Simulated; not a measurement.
# How long does PBE0 take for C28H30O6S3Si2?

C28H30O6S3Si2 (SMILES C[Si](C)(C)C#Cc1sc(-c2sc(-c3sc(C#C[Si](C)(C)C)c4c3OCCO4)c3c2OCCO3)c2c1OCCO2) has 69 atoms, and is taken here as neutral and with spin multiplicity 1. A run at the PBE0-D4/def2-TZVP level (1419 basis functions) finished in 21 s, on one NVIDIA H100 GPU and 4 threads of an AMD EPYC 7R13 (Zen 3), building on an earlier run. Every run below took under a minute.

Neighbour distances include: C–S 1.76 to 1.77 Å, Si–C 1.84 to 1.89 Å, C–O 1.36 to 1.43 Å, C–C 1.24 to 1.52 Å. Single points, run with an electronic-structure code. Settings: def2-TZVP (1419 functions); no search from other starts; density fitting; started from an earlier run. Each run used one NVIDIA H100 GPU and 4 threads of an AMD EPYC 7R13 (Zen 3).
- PBE-D4 (also forces): 16 s; energy −3307.94625 hartree, HOMO–LUMO gap 1.80 eV, dipole 2.98 D
- r²SCAN-D4: 19 s; energy −3309.57694 hartree, HOMO–LUMO gap 1.93 eV
- PBE0-D4 (also forces): 21 s; energy −3308.16171 hartree, HOMO–LUMO gap 3.11 eV, dipole 2.98 D

No ratio to PBE-D4 is drawn for r²SCAN-D4 or PBE0-D4, because of different settings or a start from an earlier run.

The PBE0-D4 run was launched with `dft run in.yaml --threads 4 --pin off --events-out ev --progress --plain --max-ram 66560MiB --backend cuda --devices 0, --max-vram 37GiB`.

Times are wall-clock times, each measured once on a shared host, where other jobs can slow it. Other jobs may have used the GPU too. The program was a development build of December 2026, and later builds may differ in speed. The results hold for the settings shown, and need not be converged.
